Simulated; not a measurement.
# Timings for NbMnO3: PBE and r²SCAN

The system is a crystal of composition NbMnO3. A run at the r²SCAN level (10 atoms, 6×6×6 k mesh) needed 56 s, on 1 thread of an Intel Xeon 6975P-C (Granite Rapids). Every run below took under a minute.

Starting cell: 10 atoms, space group R-3c, edges of 5.248 Å, angles of 62.6°, 10.80 Å³ per atom. Relaxation of cell and atoms, run with an electronic-structure code. Further output: populations. Settings: plane waves to 420 eV with PAW; a 3×3×3 k mesh; spin-polarised. PBE took 29 s on 1 thread of an Intel Xeon 6975P-C (Granite Rapids). Result: relaxed volume 11.82 Å³/atom, no gap, net moment 8.51 μB.

Another cell: 10 atoms, space group R-3c, edges of 5.700 Å, angles of 55.7°, 11.80 Å³ per atom. Single point with forces, stress and populations, run with an electronic-structure code. Settings: plane waves to 500 eV with PAW; a 6×6×6 k mesh; spin-polarised. r²SCAN took 56 s on 1 thread of an Intel Xeon 6975P-C (Granite Rapids). Result: no gap, pressure −2.3 GPa, largest force 0.051 eV/Å, net moment 8.00 μB.

The r²SCAN run was launched with `dft run input.yaml --threads 1 --pin off --max-ram 2560MiB --backend cpu --events-out ev --progress --plain --runs-dir out`.

Each time is the wall time of a single run on a shared host, where other jobs can slow it. The program was a development build of December 2026, and later builds may differ in speed. With spin, its times can include a search for a lower state. The 3×3×3 mesh is coarse, and a denser one would cost more. Some runs may not have reached the lowest state. Results belong to these settings; their convergence is not shown here.
